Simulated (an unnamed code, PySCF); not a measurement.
# Timings for C4H7AlF3N: r²SCAN, CCSD(T) and more

C4H7AlF3N (SMILES [F][AlH2-][N+]#CCCC(F)F) has 16 atoms, and is taken here as neutral and with spin multiplicity 1. A run at the CCSD(T)/def2-SVP level (165 basis functions) took 44 s in the unnamed code, on 2 threads of an Intel Xeon 6975P-C (Granite Rapids).

Neighbour distances include: Al–F 1.72 Å, Al–N 2.06 Å, C–F 1.36 to 1.38 Å, C–N 1.17 Å. Single points, computed with the unnamed code. Each one ran with 2 threads of an Intel Xeon 6975P-C (Granite Rapids).
- MP2 (def2-TZVPP, 388 functions; 13 frozen orbitals): 19 s; energy −752.22112 hartree, correlation energy −1.68451 hartree
- CCSD(T) (def2-SVP, 165 functions; 13 frozen orbitals): 44 s; energy −751.25614 hartree, correlation energy −1.41697 hartree

No cost ratio is given, since the runs differ in settings.

Another geometry was used too. Neighbour distances include: Al–F 1.67 Å, Al–N 2.02 Å, C–F 1.35 to 1.36 Å, C–N 1.15 Å. NMR calculation with field gradients and fields on a grid, computed with PySCF 2.14.0 (with in-house routines). Settings: pcSseg-1 (195 functions); density fitting; PBE0. Result: mean C shielding 111.1 ppm, mean H shielding 28.12 ppm, HOMO–LUMO gap 6.23 eV.

Neighbour distances include: Al–F 1.67 Å, Al–N 2.02 Å, C–F 1.35 to 1.36 Å, C–N 1.15 Å. Single point, run with the unnamed code. Settings: def2-SVP (165 functions); no search from other starts. r²SCAN-D4 took 2.5 s on 2 threads of an Intel Xeon 6975P-C (Granite Rapids). Result: energy −752.67220 hartree, HOMO–LUMO gap 4.27 eV.

The CCSD(T)/def2-SVP run was launched with `dft run input.yaml --threads 2 --pin off --max-ram 5220MiB --events-out events.jsonl --progress --plain --runs-dir runs`.

Each time is the wall time of a single run on a host shared with other jobs, which makes it rough. The times of the unnamed code are those of a development build of December 2026. Unless noted, its times include a search for a lower state from other starts. The results hold for the settings shown, and need not be converged.
